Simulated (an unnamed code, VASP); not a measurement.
# HfN: results and run times by method

The system is a crystal of composition HfN. A relaxation of the atoms and part of the cell at the r²SCAN level (2 atoms, 12×12×12 k mesh) took 28 s in the unnamed code, on 2 threads of an Arm Neoverse V1.

Starting cell: 2 atoms, space group R-3m, edges of 3.060, 3.060 and 3.274 Å, angles of 90°, 62.1° and 120°, 11.18 Å³ per atom. Relaxation of the atoms and part of the cell, run with the unnamed code. Settings: plane waves to 500 eV with PAW; a 12×12×12 k mesh; no spin polarisation. r²SCAN took 28 s on 2 threads of an Arm Neoverse V1. Result: relaxed volume 11.01 Å³/atom, no gap.

Another cell: 2 atoms, space group R-3m, edges of 3.094, 3.094 and 3.228 Å, angles of 90°, 61.4° and 120°, 11.15 Å³ per atom. Single point with forces, stress and fields on a grid, computed with VASP 6.6.1. Settings: plane waves to 520 eV with PAW (Hf_pv, N); a 12×12×13 k mesh; no spin polarisation; symmetry off; PBEsol. Result: no gap, pressure 4.7 GPa.

The r²SCAN run was launched with `dft run input.yaml --threads 2 --pin off --max-ram 5120MiB --backend cpu --events-out ev --progress --plain --runs-dir out`.

Times are wall-clock times, each measured once on a host shared with other jobs, which makes it rough. The unnamed code was a development build of December 2026, and later builds may differ in speed. Results belong to these settings; their convergence is not shown here.
